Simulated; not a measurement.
# CH5BN at 3 levels of theory: results, times and hardware

CH5BN (SMILES B1C[NH2+]1) has 8 atoms, and is taken here with a charge of +1 and with spin multiplicity 1. A run at the CCSD(T)/def2-TZVPP level (163 basis functions) took 17 s, on 2 threads of an Arm Neoverse V1. Every run below took under a minute.

Neighbour distances include: C–N 1.49 Å, B–N 1.49 Å, B–C 1.50 Å, N–H 1.02 Å. Single points, computed with an electronic-structure code. Each one ran with 2 threads of an Arm Neoverse V1.

| Method | Basis | Energy (hartree) | Wall time | Notes |
| --- | --- | --- | --- | --- |
| r²SCAN-D4 | def2-SVP (67 functions) | −120.23844 | 0.95 s | no search from other starts |
| HF | STO-3G (20 functions) | −118.20656 | 0.08 s |  |

No cost ratio is given, since the runs differ in settings.

Another geometry was used too. Neighbour distances include: C–N 1.54 Å, B–N 1.53 Å, B–C 1.50 Å, N–H 1.03 Å. Single point, computed with an electronic-structure code. Settings: def2-TZVPP (163 functions). CCSD(T) (3 frozen orbitals) took 17 s on 2 threads of an Arm Neoverse V1. Result: energy −120.18692 hartree, correlation energy −0.50611 hartree.

The CCSD(T)/def2-TZVPP run was launched with `dft run input.yaml --threads 2 --pin off --max-ram 4350MiB --events-out events.jsonl --progress --plain --runs-dir runs`.

Each time is the wall time of a single run on a shared host, where other jobs can slow it. The times of the program are those of a development build of December 2026. Unless noted, its times include a search for a lower state from other starts. Results belong to these settings; their convergence is not shown here.
